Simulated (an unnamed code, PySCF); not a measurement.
# C6H6BF: results and run times by method

C6H6BF (SMILES Bc1ccc(F)cc1) has 14 atoms, and is taken here as neutral and with spin multiplicity 1. A run at the CCSD(T)/def2-SVP level (142 basis functions) took 18 s in the unnamed code, on 2 threads of an Intel Xeon 6975P-C (Granite Rapids).

Neighbour distances include: C–F 1.35 Å, C–C 1.38 to 1.40 Å, B–C 1.55 Å, C–H 1.08 Å. NMR calculations, run with PySCF 2.14.0 (with in-house routines). Settings: density fitting. Hardware for each run: 1 thread of an Arm Neoverse V1.

| Method | Basis | Mean C shielding (ppm) | Mean H shielding (ppm) | HOMO–LUMO gap (eV) | Notes |
| --- | --- | --- | --- | --- | --- |
| BP86 | pcSseg-1 (166 functions) | 38.9 | 24.09 | 3.81 |  |
| PBE0 | pcSseg-1 (166 functions) | 41.9 | 23.99 | 5.65 | also field gradients |
| ωB97X-D | IGLO-II (212 functions) | 44.3 | 24.53 | 9.10 |  |

No ratio to BP86/pcSseg-1 is drawn for PBE0/pcSseg-1 or ωB97X-D/IGLO-II, since the runs differ in settings.

Another geometry was used too. Neighbour distances include: C–F 1.33 Å, C–C 1.39 to 1.42 Å, B–C 1.54 Å, C–H 1.09 Å. Single points, computed with the unnamed code. Each run used 2 threads of an Intel Xeon 6975P-C (Granite Rapids).

| Method | Basis | Energy (hartree) | Correlation energy (hartree) | Wall time | Notes |
| --- | --- | --- | --- | --- | --- |
| MP2 | def2-TZVPP (332 functions) | −356.22438 | −1.27910 | 11 s | 8 frozen orbitals |
| CCSD(T) | def2-SVP (142 functions) | −355.66810 | −1.12489 | 18 s | 8 frozen orbitals |

No ratio is drawn from the two times, since the runs differ in settings.

Neighbour distances include: C–F 1.35 Å, C–C 1.38 to 1.40 Å, B–C 1.55 Å, C–H 1.08 Å. Single point, computed with the unnamed code. Settings: def2-SVP (142 functions); no search from other starts. r²SCAN-D4 took 2.1 s on 4 threads of an Arm Neoverse V1. Result: energy −356.45800 hartree.

The CCSD(T)/def2-SVP run was launched with `dft run input.yaml --threads 2 --pin off --max-ram 5220MiB --events-out events.jsonl --progress --plain --runs-dir runs`.

Times are wall-clock times, each measured once on a host shared with other jobs, which makes it rough. The unnamed code was a development build of December 2026, and later builds may differ in speed. Unless noted, its times include a search for a lower state from other starts. The results hold for the settings shown, and need not be converged.
